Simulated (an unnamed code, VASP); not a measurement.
Timings for MoP47: r²SCAN and HSE06

The system is a slab of composition MoP47. A run at the HSE06 level (48 atoms, 1×1×1 k mesh) took 11 min in the unnamed code, on 7 threads of an Arm Neoverse V2.

Cell: 48 atoms, edges of 13.141, 13.298 and 18.000 Å, angles of 90°. Single points with forces, populations and analysis of states, run with the unnamed code. Settings: a 1×1×1 k mesh; spin-polarised. Each run used 7 threads of an Arm Neoverse V2.

Method  Basis        Gap (eV)  Largest force (eV/Å)  Net moment (μB)  Wall time
r²SCAN  PAW, 500 eV  0.44      0.327                 1.00             2.1 min
HSE06   PAW, 420 eV  –         0.361                 –                11 min

No cost ratio is given, since the runs differ in settings. At one k point in this cell, the results of HSE06 may be off.

The cell is the same as above. Single point with forces, stress and populations, run with VASP 6.6.1. Settings: plane waves to 440 eV with PAW (Mo_sv, P); a 1×1×1 k mesh; spin-polarised; r²SCAN. Result: largest force 0.422 eV/Å, net moment 1.00 μB.

r²SCAN includes a first step with PBE.

Each step of the r²SCAN (VASP) run was launched with:
    mpirun -np 4 vasp_gam > vasp.out

Each time is the wall time of a single run on a host shared with other jobs, which makes it rough. The times of the unnamed code are those of a development build of December 2026. With spin, its times can include a search for a lower state. Gaps lie between the cell's highest filled and lowest empty level on the k mesh. The results hold for the settings shown, and need not be converged.
